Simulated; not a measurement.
Timings for C2HLiN: r²SCAN, CCSD(T) and more

C2HLiN (SMILES [Li][N]=C=[CH]) has 5 atoms, and is taken here as neutral and with spin multiplicity 2. A run at the CCSD(T)/def2-TZVP level (113 basis functions) needed 40 s, on 1 thread of an Arm Neoverse V1.

Neighbour distances: C–N 1.21 Å, C–C 1.32 Å, Li–N 1.73 Å, C–H 1.09 Å. Single points, computed with an electronic-structure code. Settings: unrestricted. Each run used 1 thread of an Arm Neoverse V1.

Method   Basis                       Energy (hartree)  Correlation energy (hartree)  Dipole (D)  Wall time  Notes
PBE0     def2-TZVPD (137 functions)  −138.87682        –                             8.76        9.0 s      also forces
CCSD(T)  def2-TZVP (113 functions)   −138.75338        −0.55301                      –           40 s       3 frozen orbitals

No cost ratio is given, since the runs differ in settings.

Another geometry was used too. Neighbour distances: C–N 1.23 Å, C–C 1.24 Å, Li–N 1.69 Å, C–H 1.05 Å. Single point, computed with an electronic-structure code. Settings: def2-SVP (56 functions); unrestricted; no search from other starts. r²SCAN-D4 took 2.4 s on 1 thread of an Arm Neoverse V1. Result: energy −138.81343 hartree.

The CCSD(T)/def2-TZVP run was launched with:
    dft run input.yaml --threads 1 --pin off --max-ram 2610MiB --events-out events.jsonl --progress --plain --runs-dir runs

Times are wall-clock times, each measured once on a shared host, where other jobs can slow it. The program was a development build of December 2026, and later builds may differ in speed. Unless noted, its times include a search for a lower state from other starts. Results belong to these settings; their convergence is not shown here.
